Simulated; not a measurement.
# CH5Al2 at 6 levels of theory: results, times and hardware

CH5Al2 has 8 atoms, and is taken here as neutral and with spin multiplicity 2. A run at the CCSD(T)/def2-TZVPP level (185 basis functions) finished in 2.9 min, on 2 threads of an Intel Xeon 6975P-C (Granite Rapids). Every run below took under five minutes.

Neighbour distances: Al–Al 2.69 Å, Al–C 1.88 to 1.97 Å, Al–H 1.58 to 1.67 Å, C–H 1.08 Å. Single points, run with an electronic-structure code. Settings: def2-TZVPP (185 functions); unrestricted. Each one ran with 2 threads of an Intel Xeon 6975P-C (Granite Rapids).
- PBE-D4: 4.0 s; energy −525.57398 hartree
- r²SCAN-D4: 7.0 s; energy −525.83300 hartree
- B3LYP-D4: 5.5 s; energy −525.97272 hartree
- PBE0-D4: 4.6 s; energy −525.63022 hartree
- ωB97M-V: 13 s; energy −525.84188 hartree
- CCSD(T) (11 frozen orbitals): 2.9 min; energy −524.94118 hartree, correlation energy −0.36778 hartree

No ratio to PBE-D4 is drawn for the higher levels, because of different settings or searches for a lower state.

The CCSD(T) run was launched with `dft run in.yaml --threads 2 --pin off --events-out ev --progress --plain --max-ram 4352MiB`.

Times are wall-clock times, each measured once on a host shared with other jobs, which makes it rough. The times of the program are those of a development build of December 2026. Unless noted, its times include a search for a lower state from other starts. Results belong to these settings; their convergence is not shown here.
